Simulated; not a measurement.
C3H6KN: results and run times by method

C3H6KN has 11 atoms, and is taken here as neutral and with spin multiplicity 1. A run at the RPA@PBE/def2-TZVPD level (238 basis functions) finished in 52 s, on 1 thread of an Intel Xeon at 2.5 GHz (Skylake/Cascade Lake). Every run below took under a minute.

Neighbour distances: K–C 2.76 to 3.19 Å, C–N 1.16 to 1.39 Å, C–H 1.09 Å. Single points, computed with an electronic-structure code. Each run used 1 thread of an Intel Xeon at 2.5 GHz (Skylake/Cascade Lake).

Method   Basis                       Energy (hartree)  Correlation energy (hartree)  Wall time  Notes
PBE-D4   def2-TZVP (193 functions)   −772.13778        –                             12 s
HF       def2-TZVPD (238 functions)  −770.68263        –                             8.1 s
B3LYP    def2-TZVPD (238 functions)  −772.60977        –                             20 s
MP2      def2-TZVP (193 functions)   −771.53441        −0.85257                      8.4 s      9 frozen orbitals
RPA@PBE  def2-TZVPD (238 functions)  −772.03398        −1.39801                      52 s       9 frozen orbitals

At the same numerical settings on the same kind of machine, B3LYP/def2-TZVPD took about 2.5 times as long as HF/def2-TZVPD. No ratio to HF/def2-TZVPD is drawn for MP2/def2-TZVP or RPA@PBE/def2-TZVPD, because of different settings or searches for a lower state.

The RPA@PBE/def2-TZVPD run was launched with:
    dft run job.yaml --threads 1 --pin off --max-ram 2610MiB --events-out events.jsonl --progress --plain --runs-dir runs

Each time is the wall time of a single run on a host shared with other jobs, which makes it rough. The program was a development build of December 2026, and later builds may differ in speed. Unless noted, its times include a search for a lower state from other starts. The results hold for the settings shown, and need not be converged.
